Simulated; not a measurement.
# MgSi11O23 at 3 levels of theory: results, times and hardware

The system is a supercell of composition MgSi11O23 with a charge of −1 per cell. A run at the HSE06 level (35 atoms, 1×1×1 shifted k mesh) took 53 s, on 8 threads of an Arm Neoverse V2, building on an earlier run. Every run below took under a minute.

Cell: 35 atoms, edges of 7.454, 7.454 and 10.042 Å, angles of 70.3°, 70.3° and 71.4°, 13.75 Å³ per atom. Single points with forces, run with an electronic-structure code. Settings: a 1×1×1 shifted k mesh; spin-polarised; total moment held. Each run used 8 threads of an Arm Neoverse V2.
- PBE (plane waves to 550 eV with PAW (an earlier set)): 6.6 s; gap 1.74 eV, largest force 0.031 eV/Å, net moment 1.00 μB
- r²SCAN (plane waves to 500 eV with PAW (an earlier set)): 11 s; gap 2.52 eV, largest force 0.484 eV/Å, net moment 1.00 μB
- HSE06 (plane waves to 420 eV with PAW (an earlier set); started from an earlier run; also populations, field gradients and analysis of states): 53 s; gap 3.18 eV, largest force 0.632 eV/Å, net moment 1.00 μB

No ratio to PBE is drawn for r²SCAN or HSE06, since the runs differ in settings.

The HSE06 run was launched with `dft run input.yaml --threads 8 --pin off --max-ram 18841MiB --backend cpu --events-out ev --progress --plain --runs-dir out`.

Times are wall-clock times, each measured once on a host shared with other jobs, which makes it rough. The times of the program are those of a development build of December 2026. With spin, its times can include a search for a lower state. Gaps lie between the cell's highest filled and lowest empty level on the k mesh. The 1×1×1 mesh is coarse, and a denser one would cost more. The results hold for the settings shown, and need not be converged.
